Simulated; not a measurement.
# How long does CCSD(T) take for C5H5GeNO?

C5H5GeNO (SMILES N#CCC1=[CH][GeH2][C]1=O) has 13 atoms, and is taken here as neutral and with spin multiplicity 1. A run at the CCSD(T)/def2-SVP level (155 basis functions) took 65 s, on 4 threads of an Arm Neoverse V1. Every run below took under five minutes.

Neighbour distances include: Ge–C 1.98 to 2.06 Å, C–O 1.20 Å, C–N 1.16 Å, C–C 1.35 to 1.51 Å. Single points, run with an electronic-structure code. Each run used 4 threads of an Arm Neoverse V1.

| Method | Basis | Energy (hartree) | Correlation energy (hartree) | Wall time | Notes |
| --- | --- | --- | --- | --- | --- |
| MP2 | def2-TZVPP (335 functions) | −2398.42917 | −1.44226 | 17 s | 16 frozen orbitals |
| CCSD(T) | def2-SVP (155 functions) | −2397.63718 | −1.28537 | 65 s | 16 frozen orbitals |

No cost ratio is given, since the runs differ in settings.

Another geometry was used too. Neighbour distances include: Ge–C 1.98 to 2.05 Å, C–O 1.19 Å, C–N 1.14 Å, C–C 1.35 to 1.50 Å. Single point, computed with an electronic-structure code. Settings: def2-SVP (155 functions); no search from other starts. r²SCAN-D4 took 2.5 s on 4 threads of an Arm Neoverse V1. Result: energy −2399.75122 hartree.

The CCSD(T)/def2-SVP run was launched with `dft run input.yaml --threads 4 --pin off --max-ram 7830MiB --events-out events.jsonl --progress --plain --runs-dir runs`.

Each time is the wall time of a single run on a shared host, where other jobs can slow it. The times of the program are those of a development build of December 2026. Unless noted, its times include a search for a lower state from other starts. Results belong to these settings; their convergence is not shown here.
